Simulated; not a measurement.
What PBE and HSE06 cost for Si16C15O

The system is a supercell of composition Si16C15O with a charge of +2 per cell. A run at the HSE06 level (32 atoms, 1×1×1 shifted k mesh) took 7.1 s, on 8 threads of an Intel Xeon 6975P-C (Granite Rapids), building on an earlier run.

Cell: 32 atoms, edges of 7.586 Å, angles of 109.5°, 10.50 Å³ per atom. Single points with forces, computed with an electronic-structure code. Settings: a 1×1×1 shifted k mesh; no spin polarisation. Each run used 8 threads of an Intel Xeon 6975P-C (Granite Rapids).

Method  Basis                         Gap (eV)  Largest force (eV/Å)  Wall time  Notes
PBE     PAW (an earlier set), 550 eV  2.69      0.026                 1.1 s
r²SCAN  PAW (an earlier set), 500 eV  3.13      0.045                 1.6 s
HSE06   PAW (an earlier set), 420 eV  3.81      0.065                 7.1 s      started from an earlier run; also populations and analysis of states

No ratio to PBE is drawn for r²SCAN or HSE06, since the runs differ in settings.

The HSE06 run was launched with:
    dft run input.yaml --threads 8 --pin off --max-ram 18841MiB --backend cpu --events-out ev --progress --plain --runs-dir out

Times are wall-clock times, each measured once on a host shared with other jobs, which makes it rough. The program was a development build of December 2026, and later builds may differ in speed. Gaps lie between the cell's highest filled and lowest empty level on the k mesh. The 1×1×1 mesh is coarse, and a denser one would cost more. Results belong to these settings; their convergence is not shown here.
